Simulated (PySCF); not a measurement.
# What PBE and MP2 cost for C3H7PS

C3H7PS (SMILES CC1C[PH]1=S) has 12 atoms, and is taken here as neutral and with spin multiplicity 1. A run at the MP2/def2-SVP level (113 basis functions) finished in 33 s in PySCF, on 1 thread of an Intel Xeon at 2.7 GHz.

Neighbour distances include: P–S 1.93 Å, C–P 1.82 to 1.83 Å, C–C 1.51 to 1.54 Å, P–H 1.39 Å. Single points, computed with PySCF 2.14.0. Hardware for each run: 1 thread of an Intel Xeon at 2.7 GHz.

| Method | Basis | Energy (hartree) | Correlation energy (hartree) | HOMO–LUMO gap (eV) | Dipole (D) | Wall time | Notes |
| --- | --- | --- | --- | --- | --- | --- | --- |
| PBE | 6-311+G** (168 functions) | −857.60722 | – | 4.33 | 4.46 | 2.2 min | also forces |
| TPSS | STO-3G (40 functions) | −848.38415 | – | 4.57 | 2.92 | 32 s | also forces |
| HF | def2-SVP (113 functions) | −855.59610 | – | 12.66 | 4.82 | 14 s | also forces |
| B3LYP | 6-31G* (97 functions) | −858.04810 | – | 6.15 | 4.69 | 82 s | Cartesian functions; also forces |
| PBE0 | def2-SVP (113 functions) | −857.32447 | – | 6.66 | 4.32 | 60 s | also forces |
| B2PLYP | def2-SVP (113 functions) | −857.30871 | – | – | – | 38 s | 13 frozen orbitals |
| MP2 | def2-SVP (113 functions) | −856.26698 | −0.67088 | – | – | 33 s | 13 frozen orbitals; also forces |

At the same numerical settings on the same kind of machine, PBE0/def2-SVP took about 4.3 times as long as HF/def2-SVP. No ratio to HF/def2-SVP is drawn for B3LYP/6-31G*, B2PLYP/def2-SVP or MP2/def2-SVP, because of different settings or possibly different loads on the hosts.

The MP2/def2-SVP run was launched with `OMP_NUM_THREADS=1 python calc.py`.

Times are wall-clock times, each measured once on a shared host, where other jobs can slow it. The results hold for the settings shown, and need not be converged.
